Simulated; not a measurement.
# C4HClF2O: results and run times by method

C4HClF2O (SMILES O=C1C(Cl)=C(F)C1F) has 9 atoms, and is taken here as neutral and with spin multiplicity 1. A run at the CCSD(T)/def2-SVP level (121 basis functions) needed 55 s, on 2 threads of an Arm Neoverse N1. Every run below took under a minute.

Neighbour distances include: C–Cl 1.70 Å, C–F 1.30 to 1.37 Å, C–O 1.19 Å, C–C 1.36 to 1.57 Å. Single points, run with an electronic-structure code. Hardware for each run: 2 threads of an Arm Neoverse N1.
- MP2 (def2-TZVPP, 273 functions; 12 frozen orbitals): 20 s; energy −886.91872 hartree, correlation energy −1.51624 hartree
- CCSD(T) (def2-SVP, 121 functions; 12 frozen orbitals): 55 s; energy −885.97499 hartree, correlation energy −1.25275 hartree

No ratio is drawn from the two times, since the runs differ in settings.

Another geometry was used too. Neighbour distances include: C–Cl 1.69 Å, C–F 1.31 to 1.37 Å, C–O 1.19 Å, C–C 1.35 to 1.57 Å. Single point, computed with an electronic-structure code. Settings: def2-SVP (121 functions); no search from other starts. r²SCAN-D4 took 4.8 s on 2 threads of an Arm Neoverse N1. Result: energy −887.35665 hartree.

The CCSD(T)/def2-SVP run was launched with `dft run input.yaml --threads 2 --pin off --max-ram 4350MiB --events-out events.jsonl --progress --plain --runs-dir runs`.

Each time is the wall time of a single run on a shared host, where other jobs can slow it. The times of the program are those of a development build of December 2026. Unless noted, its times include a search for a lower state from other starts. Results belong to these settings; their convergence is not shown here.
